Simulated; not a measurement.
# The cost of calculations on C2H3Cl3

C2H3Cl3 (SMILES CC(Cl)(Cl)Cl) has 8 atoms, and is taken here as neutral and with spin multiplicity 3, which need not be its ground state. A run at the B3LYP-D4/def2-TZVP level (191 basis functions) needed 30 s, on 4 threads of an Arm Neoverse V1.

Neighbour distances: C–Cl 1.79 Å, C–C 1.51 Å, C–H 1.09 Å. Single point with forces, computed with an electronic-structure code. Settings: def2-TZVP (191 functions); unrestricted. B3LYP-D4 took 30 s on 4 threads of an Arm Neoverse V1. Result: energy −1458.53116 hartree, dipole 1.69 D.

Another geometry was used too. Neighbour distances: C–Cl 1.78 Å, C–C 1.51 Å, C–H 1.09 Å. Single point, run with an electronic-structure code. Settings: aug-cc-pVDZ (154 functions); restricted open-shell. wPBEh took 30 s on 4 threads of an Intel Xeon Platinum 8375C (Ice Lake). Result: energy −1457.93804 hartree.

The B3LYP-D4/def2-TZVP run was launched with `dft run input.yaml --threads 4 --pin off --max-ram 11264MiB --backend cpu --events-out ev --progress --plain --runs-dir out`.

Times are wall-clock times, each measured once on a shared host, where other jobs can slow it. The times of the program are those of a development build of December 2026. Unless noted, its times include a search for a lower state from other starts. Results belong to these settings; their convergence is not shown here.
